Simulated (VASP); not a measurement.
Hg at 3 levels of theory: results, times and hardware

The system is a crystal of composition Hg. A run at the r²SCAN level (2 atoms, 6×6×6 k mesh) needed 1.7 min in VASP, with 1 MPI rank on an Intel Xeon Platinum 8259CL (Cascade Lake).

Cell: 2 atoms, space group I4_1/amd, edges of 4.432 Å, angles of 97.2°, 97.2° and 138.4°, 27.00 Å³ per atom. Single points with forces and stress, computed with VASP 6.6.1. Settings: no spin polarisation.

Method  Basis             k mesh    Gap (eV)  Pressure (GPa)  Wall time  Hardware
LDA     PAW (Hg), 520 eV  12×12×12  none      −4.4            2.5 min    1 MPI rank, Intel Xeon Platinum 8259CL (Cascade Lake)
PBE     PAW (Hg), 520 eV  12×12×12  none      1.5             2.4 min    1 MPI rank, Intel Xeon Platinum 8259CL (Cascade Lake)
r²SCAN  PAW (Hg), 550 eV  6×6×6     none      −0.2            1.7 min    1 MPI rank, Intel Xeon Platinum 8259CL (Cascade Lake)
r²SCAN  PAW (Hg), 550 eV  18×18×18  none      0.2             25 min     1 MPI rank, AMD EPYC (Zen 5)

No ratio to PBE is drawn for r²SCAN (6×6×6 mesh) or r²SCAN (18×18×18 mesh), since the runs differ in hardware or settings. The times of r²SCAN (6×6×6 mesh) and r²SCAN (18×18×18 mesh) include a first step with PBE, which took 25 s and 5.1 min.

Each step of the r²SCAN (6×6×6 mesh) run was launched with:
    mpirun -np 1 vasp_std > vasp.out

Times are wall-clock times, each measured once on a shared host, where other jobs can slow it. The results hold for the settings shown, and need not be converged.
